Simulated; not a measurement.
# The cost of calculations on BSnH2Cl

BSnH2Cl (SMILES Cl[BH][SnH]) has 5 atoms, and is taken here as neutral and with spin multiplicity 3, which need not be its ground state. A run at the r²SCAN-D4/def2-SVP level (68 basis functions) took 4.8 s, on 1 thread of an Intel Xeon at 2.5 GHz (Skylake/Cascade Lake). Every run below took under ten seconds.

Neighbour distances: B–Sn 2.26 Å, B–Cl 1.69 Å, Sn–H 1.78 Å, B–H 1.17 Å. Single points, computed with an electronic-structure code. Settings: unrestricted. Hardware for each run: 1 thread of an Intel Xeon at 2.5 GHz (Skylake/Cascade Lake).
- r²SCAN-D4 (def2-SVP, 68 functions; no search from other starts; core potential): 4.8 s; energy −700.37780 hartree
- HF (STO-3G, 43 functions): 2.1 s; energy −6443.37065 hartree

No ratio is drawn from the two times, since the runs differ in settings.

The r²SCAN-D4/def2-SVP run was launched with `dft run input.yaml --threads 1 --pin off --max-ram 2610MiB --events-out events.jsonl --progress --plain --runs-dir runs`.

Each time is the wall time of a single run on a host shared with other jobs, which makes it rough. The times of the program are those of a development build of December 2026. Unless noted, its times include a search for a lower state from other starts. Results belong to these settings; their convergence is not shown here.
